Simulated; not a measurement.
# How long does HSE06 take for Ge31Si32?

The system is a supercell of composition Ge31Si32 with a charge of −4 per cell. A run at the HSE06 level (63 atoms, 1×1×1 shifted k mesh) took 23 s, on one NVIDIA GB200 GPU and 8 threads of an Arm Neoverse V2.

Cell: 63 atoms, edges of 11.079 Å, angles of 90°, 21.59 Å³ per atom. Single point with forces, populations and analysis of states, run with an electronic-structure code. Settings: plane waves to 420 eV with PAW; a 1×1×1 shifted k mesh; no spin polarisation; symmetry off. HSE06 took 23 s on one NVIDIA GB200 GPU and 8 threads of an Arm Neoverse V2. Result: largest force 0.196 eV/Å.

At one k point in this cell, the results of HSE06 may be off.

Starting cell: 63 atoms, edges of 11.079 Å, angles of 90°, 21.59 Å³ per atom. Its atoms' positions may differ from those above. Relaxation of the atoms, run with an electronic-structure code. Further output: populations. Settings: plane waves to 420 eV with PAW; a 1×1×1 shifted k mesh; no spin polarisation; symmetry off. PBEsol took 7.4 s on one NVIDIA GB200 GPU and 8 threads of an Arm Neoverse V2. Result: gap 0.62 eV.

The HSE06 run was launched with `dft run in.yaml --threads 8 --pin off --max-ram 118750MiB --runs-dir r --events-out ev --progress --plain --backend cuda --devices 0, --max-vram 170GiB`.

Times are wall-clock times, each measured once on a shared host, where other jobs can slow it. Other jobs may have used the GPU too. The program was a development build of December 2026, and later builds may differ in speed. Gaps lie between the cell's highest filled and lowest empty level on the k mesh. Results belong to these settings; their convergence is not shown here.
